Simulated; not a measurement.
# What r²SCAN and PBE0 cost for AlH5SO2

AlH5SO2 has 9 atoms, and is taken here as neutral and with spin multiplicity 1. A geometry optimisation at the PBE0/def2-SVP level (89 basis functions) took 33 s, on 2 threads of an Arm Neoverse V1. Every run below took under a minute.

Neighbour distances: Al–O 1.64 to 1.65 Å, S–H 1.33 Å, Al–H 1.50 Å, O–H 0.95 Å. No bond of normal length joins AlH3O2 and H2S, which come within 2.39 Å. Single points, run with an electronic-structure code. Each one ran with 1 thread of an AMD EPYC (Zen 3).
- r²SCAN-D4 (def2-SVP, 89 functions; no search from other starts): 5.1 s; energy −793.71139 hartree
- HF (STO-3G, 33 functions): 1.3 s; energy −782.75010 hartree

No ratio is drawn from the two times, since the runs differ in settings.

Neighbour distances at the start: Al–O 1.70 Å, S–H 1.35 to 1.38 Å, Al–H 1.57 Å, O–H 0.96 Å. No bond of normal length joins AlH3O2 and H2S, which come within 1.87 Å. Geometry optimisation, run with an electronic-structure code. Settings: def2-SVP (89 functions). PBE0 took 33 s on 2 threads of an Arm Neoverse V1. Result: energy −793.44583 hartree, dipole 1.58 D.

The PBE0/def2-SVP run was launched with `dft run input.yaml --threads 2 --pin off --max-ram 3072MiB --backend cpu --events-out ev --progress --plain --runs-dir out`.

Each time is the wall time of a single run on a host shared with other jobs, which makes it rough. The program was a development build of December 2026, and later builds may differ in speed. Unless noted, its times include a search for a lower state from other starts. Results belong to these settings; their convergence is not shown here.
